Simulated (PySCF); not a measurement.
# C5H8OS at 2 levels of theory: results, times and hardware

C5H8OS (SMILES C=CC=CS(C)=O) has 15 atoms, and is taken here as neutral and with spin multiplicity 1. An NMR calculation at the PBE0/pcSseg-1 level (166 basis functions) took 76 s in PySCF, on 1 thread of an Intel Xeon at 2.5 GHz. Every run below took under five minutes.

Neighbour distances: S–O 1.46 Å, C–S 1.81 to 1.86 Å, C–C 1.33 to 1.45 Å, C–H 1.08 to 1.09 Å. NMR calculations with field gradients, run with PySCF 2.14.0 (with in-house routines). Settings: density fitting. Each run used 1 thread of an Intel Xeon at 2.5 GHz.

| Method | Basis | Mean C shielding (ppm) | Mean H shielding (ppm) | HOMO–LUMO gap (eV) | Wall time | Notes |
| --- | --- | --- | --- | --- | --- | --- |
| CAM-B3LYP | def2-SVPD (214 functions) | 76.5 | 27.11 | 7.54 | 1.7 min |  |
| PBE0 | pcSseg-1 (166 functions) | 62.9 | 26.95 | 5.09 | 76 s | also fields on a grid |

No cost ratio is given, since the runs differ in settings.

Times are wall-clock times, each measured once on a shared host, where other jobs can slow it. The results hold for the settings shown, and need not be converged.
